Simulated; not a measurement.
# What r²SCAN and HSE06 cost for Mg8Ga7Al9O32

The system is a periodic cell of composition Mg8Ga7Al9O32. A run at the HSE06 level (56 atoms, 1×1×1 k mesh) took 75 s, on 7 threads of an Arm Neoverse V2.

Cell: 56 atoms, space group P1, edges of 8.219 Å, angles of 90°, 9.91 Å³ per atom. Single points with forces, populations and analysis of states, run with an electronic-structure code. Settings: a 1×1×1 k mesh; no spin polarisation. Each run used 7 threads of an Arm Neoverse V2.

| Method | Basis | Gap (eV) | Largest force (eV/Å) | Wall time |
| --- | --- | --- | --- | --- |
| r²SCAN | PAW, 500 eV | 4.93 | 0.136 | 10 s |
| HSE06 | PAW, 420 eV | 5.97 | 0.186 | 75 s |

No ratio is drawn from the two times, since the runs differ in settings.

The HSE06 run was launched with `dft run in.yaml --threads 7 --pin off --max-ram 13300MiB --runs-dir r --events-out ev --progress --plain`.

Each time is the wall time of a single run on a host shared with other jobs, which makes it rough. The program was a development build of December 2026, and later builds may differ in speed. Gaps are read on the k mesh, which can miss the band edges. The 1×1×1 mesh is coarse, and a denser one would cost more. The results hold for the settings shown, and need not be converged.
